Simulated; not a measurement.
# C5H2BrF3: results and run times by method

C5H2BrF3 (SMILES C#CC(F)=CC(F)(F)Br) has 11 atoms, and is taken here as neutral and with spin multiplicity 1. A run at the r²SCAN-D4/def2-SVP level (154 basis functions) finished in 2.0 s, on 4 threads of an Arm Neoverse V1. Every run below took under ten seconds.

Neighbour distances: C–Br 2.00 Å, C–F 1.34 Å, C–C 1.20 to 1.48 Å, C–H 1.05 to 1.08 Å. Single points, run with an electronic-structure code. Hardware for each run: 4 threads of an Arm Neoverse V1.

| Method | Basis | Energy (hartree) | Wall time | Notes |
| --- | --- | --- | --- | --- |
| r²SCAN-D4 | def2-SVP (154 functions) | −3064.38456 | 2.0 s | no search from other starts |
| HF | STO-3G (60 functions) | −3026.83931 | 0.30 s |  |

No ratio is drawn from the two times, since the runs differ in settings.

The r²SCAN-D4/def2-SVP run was launched with `dft run input.yaml --threads 4 --pin off --max-ram 7830MiB --events-out events.jsonl --progress --plain --runs-dir runs`.

Times are wall-clock times, each measured once on a host shared with other jobs, which makes it rough. The times of the program are those of a development build of December 2026. Unless noted, its times include a search for a lower state from other starts. The results hold for the settings shown, and need not be converged.
